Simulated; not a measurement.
# Timings for CH6FNOSi: B97, CCSD(T) and more

CH6FNOSi has 11 atoms, and is taken here with a charge of +1 and with spin multiplicity 2. A run at the CCSD(T)/def2-mTZVP level (121 basis functions) took 95 s, on 4 threads of an AMD EPYC 7B13 (Zen 3).

Neighbour distances include: Si–O 1.67 Å, Si–N 1.70 Å, C–F 1.38 Å, C–O 1.37 Å. Single points, computed with an electronic-structure code. Settings: unrestricted. Each one ran with 4 threads of an AMD EPYC 7B13 (Zen 3).
- PBE-QIDH (6-31G, 61 functions; 9 frozen orbitals): 1.5 s; energy −559.82932 hartree
- CCSD(T) (def2-mTZVP, 121 functions; 9 frozen orbitals): 95 s; energy −559.67914 hartree, correlation energy −0.79926 hartree

No ratio is drawn from the two times, since the runs differ in settings.

Another geometry was used too. Neighbour distances include: Si–O 1.56 Å, Si–N 1.44 Å, C–F 1.44 Å, C–O 1.10 Å. No bond of normal length joins CH5FNOSi and H, which come within 1.67 Å. The geometry need not be a minimum. Single point, run with an electronic-structure code. Settings: cc-pVDZ (104 functions); unrestricted; no search from other starts; density fitting. B97 took 1.4 s on 4 threads of an AMD EPYC 7B13 (Zen 3). Result: energy −560.35644 hartree.

The CCSD(T)/def2-mTZVP run was launched with `dft run in.yaml --threads 4 --pin off --events-out ev --progress --plain --max-ram 10444MiB`.

Each time is the wall time of a single run on a host shared with other jobs, which makes it rough. The program was a development build of December 2026, and later builds may differ in speed. Unless noted, its times include a search for a lower state from other starts. Results belong to these settings; their convergence is not shown here.
